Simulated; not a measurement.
# What PBE and CCSD(T) cost for NaBr

NaBr has 2 atoms, and is taken here with a charge of −1 and with spin multiplicity 2. A run at the CCSD(T)/def2-QZVPPD level (146 basis functions) needed 16 s, on 2 threads of an AMD EPYC 9R45 (Zen 5).

Neighbour distances: Na–Br 2.68 Å. Single points, computed with an electronic-structure code. Settings: unrestricted. Each run used 2 threads of an AMD EPYC 9R45 (Zen 5).

| Method | Basis | Energy (hartree) | Correlation energy (hartree) | Wall time | Notes |
| --- | --- | --- | --- | --- | --- |
| LDA | def2-TZVPPD | −2732.14555 | – | 0.82 s |  |
| PBE-D4 | def2-TZVPPD | −2736.05127 | – | 2.3 s |  |
| r²SCAN-D4 | def2-TZVPPD | −2736.50938 | – | 3.2 s |  |
| B3LYP-D4 | def2-TZVPPD | −2736.60181 | – | 3.2 s |  |
| PBE0-D4 | def2-SVPD (59 functions) | −2735.78947 | – | 0.69 s |  |
| ωB97M-V | def2-TZVPPD | −2736.38865 | – | 4.6 s |  |
| B2PLYP | def2-TZVPPD | −2736.10262 | – | 1.4 s | 10 frozen orbitals |
| CCSD(T) | def2-TZVPPD | −2734.85141 | −0.47237 | 3.3 s | 10 frozen orbitals |
| CCSD(T) | def2-QZVPPD (146 functions) | −2735.23615 | −0.80121 | 16 s | 10 frozen orbitals |

No ratio to PBE-D4/def2-TZVPPD is drawn for the higher levels, because of different settings or searches for a lower state.

The CCSD(T)/def2-QZVPPD run was launched with `dft run input.yaml --threads 2 --pin off --max-ram 5120MiB --backend cpu --events-out ev --progress --plain --runs-dir out`.

Times are wall-clock times, each measured once on a host shared with other jobs, which makes it rough. The program was a development build of December 2026, and later builds may differ in speed. Unless noted, its times include a search for a lower state from other starts. Results belong to these settings; their convergence is not shown here.
